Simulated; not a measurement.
# Timings for AlBSiNH3: r²SCAN, CCSD(T) and more

AlBSiNH3 (SMILES [BH+][N+]1=[Al-2][SiH2]1) has 7 atoms, and is taken here as neutral and with spin multiplicity 1. A run at the CCSD(T)/def2-TZVP level (154 basis functions) took 11 s, on 2 threads of an Intel Xeon 6975P-C (Granite Rapids). Every run below took under a minute.

Neighbour distances include: Al–Si 2.64 Å, Si–N 1.98 Å, Al–N 1.95 Å, B–N 1.28 Å. Single points, run with an electronic-structure code. Each one ran with 2 threads of an Intel Xeon 6975P-C (Granite Rapids).

| Method | Basis | Energy (hartree) | Correlation energy (hartree) | HOMO–LUMO gap (eV) | Dipole (D) | Wall time | Notes |
| --- | --- | --- | --- | --- | --- | --- | --- |
| PBE0 | def2-TZVPD (187 functions) | −613.02303 | – | 3.95 | 2.16 | 3.3 s | also forces |
| CCSD(T) | def2-TZVP (154 functions) | −612.29135 | −0.52750 | – | – | 11 s | 12 frozen orbitals |

No ratio is drawn from the two times, since the runs differ in settings.

Another geometry was used too. Neighbour distances include: Al–Si 2.43 Å, Si–N 2.08 Å, Al–N 1.93 Å, B–N 1.27 Å. Single point, computed with an electronic-structure code. Settings: def2-SVP (79 functions); no search from other starts. r²SCAN-D4 took 0.79 s on 2 threads of an Intel Xeon 6975P-C (Granite Rapids). Result: energy −612.96674 hartree, HOMO–LUMO gap 2.50 eV.

The CCSD(T)/def2-TZVP run was launched with `dft run input.yaml --threads 2 --pin off --max-ram 4350MiB --events-out events.jsonl --progress --plain --runs-dir runs`.

Times are wall-clock times, each measured once on a host shared with other jobs, which makes it rough. The times of the program are those of a development build of December 2026. Unless noted, its times include a search for a lower state from other starts. The results hold for the settings shown, and need not be converged.
